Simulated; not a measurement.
# The cost of calculations on CH2CaMgSi

CH2CaMgSi has 6 atoms, and is taken here as neutral and with spin multiplicity 1. A run at the r²SCAN-D4/def2-SVP level (84 basis functions) needed 2.8 s, on 1 thread of an Intel Xeon Platinum 8375C (Ice Lake). Every run below took under ten seconds.

Neighbour distances include: Ca–Si 2.83 Å, Ca–Mg 3.92 Å, Ca–C 2.29 Å, Mg–Si 2.62 Å. Single points, run with an electronic-structure code. Hardware for each run: 1 thread of an Intel Xeon Platinum 8375C (Ice Lake).

| Method | Basis | Energy (hartree) | Wall time | Notes |
| --- | --- | --- | --- | --- |
| r²SCAN-D4 | def2-SVP (84 functions) | −1205.93459 | 2.8 s | no search from other starts |
| HF | STO-3G (38 functions) | −1190.93342 | 0.56 s |  |

No cost ratio is given, since the runs differ in settings.

The r²SCAN-D4/def2-SVP run was launched with `dft run input.yaml --threads 1 --pin off --max-ram 2610MiB --events-out events.jsonl --progress --plain --runs-dir runs`.

Times are wall-clock times, each measured once on a shared host, where other jobs can slow it. The times of the program are those of a development build of December 2026. Unless noted, its times include a search for a lower state from other starts. Results belong to these settings; their convergence is not shown here.
